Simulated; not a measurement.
# What PBE and HSE06 cost for MnGa15As16

The system is a supercell of composition MnGa15As16 with a charge of −1 per cell. A run at the HSE06 level (32 atoms, 1×1×1 shifted k mesh) finished in 1.7 min, on one NVIDIA H100 GPU and 2 threads of an AMD EPYC 7R13 (Zen 3), building on an earlier run.

Cell: 32 atoms, edges of 9.812 Å, angles of 109.5°, 22.72 Å³ per atom. Single points with forces, run with an electronic-structure code. Settings: a 1×1×1 shifted k mesh; spin-polarised; total moment held. Each run used one NVIDIA H100 GPU and 2 threads of an AMD EPYC 7R13 (Zen 3).
- LDA (plane waves to 420 eV with PAW (an earlier set)): 25 s; gap 0.90 eV, largest force 0.092 eV/Å, net moment 5.00 μB
- PBE (plane waves to 550 eV with PAW (an earlier set)): 25 s; gap 1.15 eV, largest force 0.008 eV/Å, net moment 5.00 μB
- r²SCAN (plane waves to 500 eV with PAW (an earlier set)): 29 s; gap 1.82 eV, largest force 0.378 eV/Å, net moment 5.00 μB
- HSE06 (plane waves to 420 eV with PAW (an earlier set); started from an earlier run; also populations, field gradients and analysis of states): 1.7 min; largest force 0.570 eV/Å

No ratio to PBE is drawn for r²SCAN or HSE06, since the runs differ in settings. At one k point in this cell, the results of HSE06 may be off.

Another structure of this composition, at the start: 32 atoms, edges of 9.814 Å, angles of 109.5°, 22.74 Å³ per atom. Relaxation of the atoms, computed with an electronic-structure code. Further output: populations. Settings: plane waves to 500 eV with PAW; a 2×2×2 shifted k mesh; spin-polarised. r²SCAN took 6.8 min on 8 threads of an Arm Neoverse V1. Result: gap 1.70 eV, net moment 5.00 μB.

The r²SCAN (relaxation) run was launched with `dft run input.yaml --threads 8 --pin off --max-ram 20480MiB --backend cpu --events-out ev --progress --plain --runs-dir out`.

Each time is the wall time of a single run on a host shared with other jobs, which makes it rough. Other jobs may have used the GPU too. The times of the program are those of a development build of December 2026. With spin, its times can include a search for a lower state. Gaps lie between the cell's highest filled and lowest empty level on the k mesh. The 1×1×1 mesh is coarse, and a denser one would cost more. Some runs may not have reached the lowest state. The results hold for the settings shown, and need not be converged.
